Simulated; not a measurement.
# How long does CCSDTQ take for H3S?

H3S has 4 atoms, and is taken here with a charge of −1 and with spin multiplicity 1. A run at the CCSDTQ/aug-cc-pVDZ level (54 basis functions) took 16 s, on one NVIDIA H100 GPU and 2 threads of an AMD EPYC 7R13 (Zen 3). Every run below took under a minute.

Neighbour distances: S–H 1.33 to 1.53 Å. No bond of normal length joins H2S and H, which come within 1.90 Å. Single points, computed with an electronic-structure code. Settings: aug-cc-pVDZ (54 functions).

| Method | Energy (hartree) | Correlation energy (hartree) | HOMO–LUMO gap (eV) | Wall time | Hardware | Notes |
| --- | --- | --- | --- | --- | --- | --- |
| PBE | −399.75458 | – | 1.83 | 0.49 s | 1 thread, AMD EPYC 7R13 (Zen 3) |  |
| r²SCAN | −399.89713 | – | – | 0.94 s | 1 thread, AMD EPYC 7R13 (Zen 3) |  |
| HF | −399.16453 | – | – | 0.45 s | 1 thread, AMD EPYC 7R13 (Zen 3) | unrestricted |
| B3LYP | −399.95406 | – | – | 0.57 s | 1 thread, AMD EPYC 7R13 (Zen 3) |  |
| PBE0 | −399.78229 | – | 2.94 | 0.48 s | 1 thread, AMD EPYC 7R13 (Zen 3) |  |
| ωB97M-V | −399.88219 | – | 5.33 | 1.9 s | 1 thread, AMD EPYC 7R13 (Zen 3) |  |
| B2PLYP | −399.77779 | – | – | 0.79 s | 1 thread, AMD EPYC 7R13 (Zen 3) | 5 frozen orbitals |
| RPA@PBE | −399.51289 | −0.36333 | – | 0.69 s | 1 thread, AMD EPYC 7R13 (Zen 3) | 5 frozen orbitals |
| CCSD(T) | −399.40163 | −0.23709 | – | 0.57 s | 1 thread, AMD EPYC 7R13 (Zen 3) | 5 frozen orbitals |
| BCCD(T) | −399.40161 | −0.23708 | – | 0.72 s | 1 thread, AMD EPYC 7R13 (Zen 3) | 5 frozen orbitals |
| CCSDT(Q) | −399.40304 | −0.23851 | – | 8.5 s | 1 thread, AMD EPYC 7R13 (Zen 3) | 5 frozen orbitals |
| CCSDTQ | −399.40303 | −0.23850 | – | 16 s | 1 × NVIDIA H100 + 2 threads, AMD EPYC 7R13 (Zen 3) | 5 frozen orbitals |

On like hardware and at like settings, CCSDT(Q) took about 4.6 times as long as ωB97M-V. No ratio to ωB97M-V is drawn for the other higher levels, because of different hardware or a very short run. The highest filled level lies above zero in at least one run, where the extra charge is then held only by the finite basis. CCSDTQ lies 1.40 millihartree below CCSD(T).

The CCSDTQ run was launched with `dft run in.yaml --threads 2 --pin off --events-out ev --progress --plain --max-ram 23808MiB --backend cuda --devices 0, --max-vram 18GiB`.

Times are wall-clock times, each measured once on a host shared with other jobs, which makes it rough. Other jobs may have used the GPU too. The program was a development build of December 2026, and later builds may differ in speed. Unless noted, its times include a search for a lower state from other starts. Results belong to these settings; their convergence is not shown here.
